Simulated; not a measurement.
# The cost of calculations on Na4N4H8

Na4N4H8 has 16 atoms, and is taken here as neutral and with spin multiplicity 1. A run at the RPA@PBE/def2-TZVP level (300 basis functions) took 16 s, on 4 threads of an Arm Neoverse V2, building on an earlier run. Every run below took under a minute.

Neighbour distances: Na–Na 2.81 to 3.09 Å, Na–N 2.34 to 2.39 Å, N–H 1.04 Å. Single points, computed with an electronic-structure code. Settings: no search from other starts. Hardware for each run: 4 threads of an Arm Neoverse V2.

| Method | Basis | Energy (hartree) | Correlation energy (hartree) | HOMO–LUMO gap (eV) | Wall time | Notes |
| --- | --- | --- | --- | --- | --- | --- |
| BLYP-D4 | def2-TZVP (300 functions) | −873.18803 | – | 2.63 | 6.0 s | started from an earlier run |
| PBE-D4 | def2-TZVP (300 functions) | −872.51277 | – | 2.71 | 6.0 s | started from an earlier run; also forces |
| r²SCAN-D4 | def2-TZVP (300 functions) | −873.00547 | – | 3.41 | 11 s | started from an earlier run |
| HF | STO-3G (64 functions) | −859.11774 | – | 17.31 | 0.25 s |  |
| BHLYP-D4 | def2-TZVP (300 functions) | −873.07620 | – | 6.17 | 9.5 s | started from an earlier run |
| PBE0-D4 | def2-TZVP (300 functions) | −872.57496 | – | 4.55 | 11 s | started from an earlier run |
| r²SCANh-D4 | def2-TZVP (300 functions) | −872.97825 | – | 4.05 | 14 s | started from an earlier run |
| MP2 | def2-TZVP (300 functions) | −871.70384 | −1.62823 | – | 9.0 s | 8 frozen orbitals; started from an earlier run |
| RPA@PBE | def2-TZVP (300 functions) | −872.51294 | −2.50244 | – | 16 s | 8 frozen orbitals; started from an earlier run |

No ratio to PBE-D4/def2-TZVP is drawn for the higher levels, since the runs differ in settings.

The RPA@PBE/def2-TZVP run was launched with `dft run in.yaml --threads 4 --pin off --events-out ev --progress --plain --max-ram 4787MiB`.

Each time is the wall time of a single run on a shared host, where other jobs can slow it. The times of the program are those of a development build of December 2026. The results hold for the settings shown, and need not be converged.
